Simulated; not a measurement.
# Li5TiP3: results and run times by method

The system is a crystal of composition Li5TiP3. A run at the r²SCAN level (18 atoms, 5×5×4 k mesh) took 2.2 min, on 1 thread of an Arm Neoverse V2. Every run below took under five minutes.

Cell: 18 atoms, space group C2/c, edges of 7.162, 7.162 and 8.237 Å, angles of 106.7°, 106.7° and 48.5°, 16.68 Å³ per atom. Single points with forces, stress, populations and field gradients, computed with an electronic-structure code. Settings: a 5×5×4 k mesh; no spin polarisation. Each run used 1 thread of an Arm Neoverse V2.
- PBE (plane waves to 420 eV with PAW): 60 s; gap 0.67 eV, pressure −0.3 GPa, largest force 0.247 eV/Å
- r²SCAN (plane waves to 500 eV with PAW): 2.2 min; gap 0.84 eV, pressure −0.5 GPa, largest force 0.361 eV/Å

No cost ratio is given, since the runs differ in settings.

The r²SCAN run was launched with `dft run input.yaml --threads 1 --pin off --max-ram 2560MiB --backend cpu --events-out ev --progress --plain --runs-dir out`.

Times are wall-clock times, each measured once on a shared host, where other jobs can slow it. The program was a development build of December 2026, and later builds may differ in speed. Gaps are read on the k mesh, which can miss the band edges. The results hold for the settings shown, and need not be converged.
